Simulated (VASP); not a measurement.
# What PBE and HSE06 cost for Mg7Cr16O32

The system is a supercell of composition Mg7Cr16O32 with a charge of −2 per cell. A run at the HSE06 level (55 atoms, 1×1×1 k mesh) finished in 12 min in VASP, with 4 MPI ranks on an Intel Xeon Platinum 8375C (Ice Lake).

Cell: 55 atoms, edges of 8.344 Å, angles of 90°, 10.56 Å³ per atom. Single points with forces, stress and populations, run with VASP 6.6.1. Settings: a 1×1×1 k mesh; spin-polarised.

| Method | Basis | Largest force (eV/Å) | Wall time | Hardware | Notes |
| --- | --- | --- | --- | --- | --- |
| PBE | PAW (Cr_pv, Mg, O), 520 eV | 0.182 | 13 min | 1 MPI rank, Intel Xeon | also fields on a grid |
| r²SCAN | PAW (Cr_pv, Mg, O), 580 eV | 0.180 | 28 min | 1 MPI rank, Intel Xeon |  |
| HSE06 | PAW (Cr_pv, Mg, O), 520 eV | 0.432 | 12 min | 4 MPI ranks, Intel Xeon Platinum 8375C (Ice Lake) | PRECFOCK = Fast |

No ratio to PBE is drawn for r²SCAN or HSE06, since the runs differ in hardware or settings. The times of r²SCAN and HSE06 include a first step with PBE, which took 9.2 min and 2.2 min.

Each step of the HSE06 run was launched with `mpirun -np 4 vasp_gam > vasp.out`.

Times are wall-clock times, each measured once on a shared host, where other jobs can slow it. The 1×1×1 mesh is coarse, and a denser one would cost more. The results hold for the settings shown, and need not be converged.
